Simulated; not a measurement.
# Timings for C2H8MgN: HF and r²SCAN

C2H8MgN has 12 atoms, and is taken here with a charge of +1 and with spin multiplicity 1. A run at the r²SCAN-D4/def2-SVP level (100 basis functions) took 1.8 s, on 2 threads of an Arm Neoverse V1. Every run below took under ten seconds.

Neighbour distances include: Mg–N 2.21 Å, Mg–C 2.52 to 2.57 Å, C–C 1.33 Å, Mg–H 1.55 Å. Single points, run with an electronic-structure code. Each one ran with 2 threads of an Arm Neoverse V1.

| Method | Basis | Energy (hartree) | Wall time | Notes |
| --- | --- | --- | --- | --- |
| r²SCAN-D4 | def2-SVP (100 functions) | −335.33262 | 1.8 s | no search from other starts |
| HF | STO-3G (32 functions) | −330.18892 | 0.12 s |  |

No cost ratio is given, since the runs differ in settings.

The r²SCAN-D4/def2-SVP run was launched with `dft run input.yaml --threads 2 --pin off --max-ram 4350MiB --events-out events.jsonl --progress --plain --runs-dir runs`.

Times are wall-clock times, each measured once on a host shared with other jobs, which makes it rough. The times of the program are those of a development build of December 2026. Unless noted, its times include a search for a lower state from other starts. Results belong to these settings; their convergence is not shown here.
